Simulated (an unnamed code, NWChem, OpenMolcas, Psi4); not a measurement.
# BaO: results and run times by method

BaO has 2 atoms, and is taken here with a charge of +1 and with spin multiplicity 2. A run at the CCSD(T)/def2-TZVP level (71 basis functions) took 7.5 s in the unnamed code, on 1 thread of an Arm Neoverse V2. Every run below took under five minutes.

Neighbour distances: Ba–O 1.93 Å. Single points, computed with the unnamed code. Settings: def2-TZVP (71 functions); unrestricted; core potential. Each one ran with 1 thread of an Arm Neoverse V2.

| Method | Energy (hartree) | Correlation energy (hartree) | Wall time | Notes |
| --- | --- | --- | --- | --- |
| PBE | −100.44648 | – | 9.6 s |  |
| revPBE | −100.53095 | – | 9.9 s |  |
| r²SCAN | −100.48178 | – | 11 s |  |
| HF | −99.81507 | – | 1.6 s |  |
| B3LYP | −100.51383 | – | 14 s |  |
| PBE0 | −100.42534 | – | 7.8 s |  |
| ωB97M-V | −100.41367 | – | 2.4 min |  |
| PBE-QIDH | −100.33944 | – | 16 s | 1 frozen orbital |
| MP2 | −100.16609 | −0.35102 | 1.9 s | 1 frozen orbital |
| RPA@PBE | −100.36320 | −0.57310 | 18 s | 1 frozen orbital |
| CCSD(T) | −100.20031 | −0.38524 | 7.5 s | 1 frozen orbital |

No ratio to PBE is drawn for the higher levels, because of different settings or searches for a lower state. MP2 gives 91 % of the correlation energy of CCSD(T).

The geometry is the same as above. Single points, run with Psi4 1.11. Settings: def2-TZVP (71 functions); unrestricted; core potential.

| Method | Energy (hartree) | Correlation energy (hartree) | Notes |
| --- | --- | --- | --- |
| PBE | −100.44648 | – | also forces |
| r²SCAN | −100.48184 | – | also forces |
| HF | −99.81507 | – | also forces |
| PBE0 | −100.42534 | – | also forces |
| DSD-PBEP86 | −100.28128 | – | 1 frozen orbital; density fitting for correlation |
| MP2 | −100.16609 | −0.35102 | 1 frozen orbital |
| MP3 | −100.18315 | −0.36808 | 1 frozen orbital |
| CCSD(T) | −100.20031 | −0.38524 | 1 frozen orbital |

No ratio to PBE is drawn for the higher levels, since the runs differ in hardware or settings. MP2 gives 91 % of the correlation energy of CCSD(T). A busy host probably lengthened the run of CCSD(T).

The geometry is the same as above. Single points, computed with OpenMolcas 26.06. Settings: def2-TZVP (71 functions); core potential. Each run used 1 thread of an Arm Neoverse V2.

| Method | Energy (hartree) | Notes |
| --- | --- | --- |
| PBE | −100.44648 | unrestricted |
| r²SCAN | −100.48171 | unrestricted |
| HF | −99.81507 | unrestricted |
| PBE0 | −100.42534 | unrestricted |
| CCSD(T) | −100.20028 | 1 frozen orbital; restricted open-shell |

The geometry is the same as above. Single points, computed with NWChem 7.3.0. Settings: def2-TZVP (71 functions); unrestricted; core potential.

| Method | Energy (hartree) | Correlation energy (hartree) | Notes |
| --- | --- | --- | --- |
| HF | −99.81507 | – |  |
| PBE0 | −100.39693 | – |  |
| MP2 | −100.16609 | −0.35102 | 1 frozen orbital |
| CCSD(T) | −100.20031 | −0.38524 | 1 frozen orbital |

No ratio to HF is drawn for PBE0, MP2 or CCSD(T), since the runs differ in hardware or settings. MP2 gives 91 % of the correlation energy of CCSD(T).

The CCSD(T) (unnamed code) run was launched with `dft run in.yaml --threads 1 --pin off --max-ram 3480MiB --events-out events.jsonl --progress --plain --runs-dir runs`.

Times are wall-clock times, each measured once on a host shared with other jobs, which makes it rough. The times of the unnamed code are those of a development build of December 2026. Unless noted, its times include a search for a lower state from other starts. The results hold for the settings shown, and need not be converged.
